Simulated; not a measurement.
# CH3AlF2S at 2 levels of theory: results, times and hardware

CH3AlF2S has 8 atoms, and is taken here with a charge of +1 and with spin multiplicity 2. A run at the MP2/def2-mTZVPP level (131 basis functions) needed 4.7 s, on 2 threads of an Arm Neoverse V1. Every run below took under five minutes.

Neighbour distances include: Al–S 2.25 Å, Al–F 1.65 to 1.96 Å, C–S 1.78 Å, C–F 1.48 Å. Single points, run with an electronic-structure code. Hardware for each run: 2 threads of an Arm Neoverse V1.

| Method | Basis | Energy (hartree) | Correlation energy (hartree) | Wall time | Notes |
| --- | --- | --- | --- | --- | --- |
| B97 | 6-31++G** (116 functions) | −881.31746 | – | 62 s | restricted open-shell; scalar-relativistic |
| MP2 | def2-mTZVPP (131 functions) | −878.58299 | −0.74407 | 4.7 s | 13 frozen orbitals; unrestricted |

No ratio is drawn from the two times, since the runs differ in settings.

The MP2/def2-mTZVPP run was launched with `dft run in.yaml --threads 2 --pin off --events-out ev --progress --plain --max-ram 4352MiB`.

Each time is the wall time of a single run on a shared host, where other jobs can slow it. The program was a development build of December 2026, and later builds may differ in speed. Unless noted, its times include a search for a lower state from other starts. The results hold for the settings shown, and need not be converged.
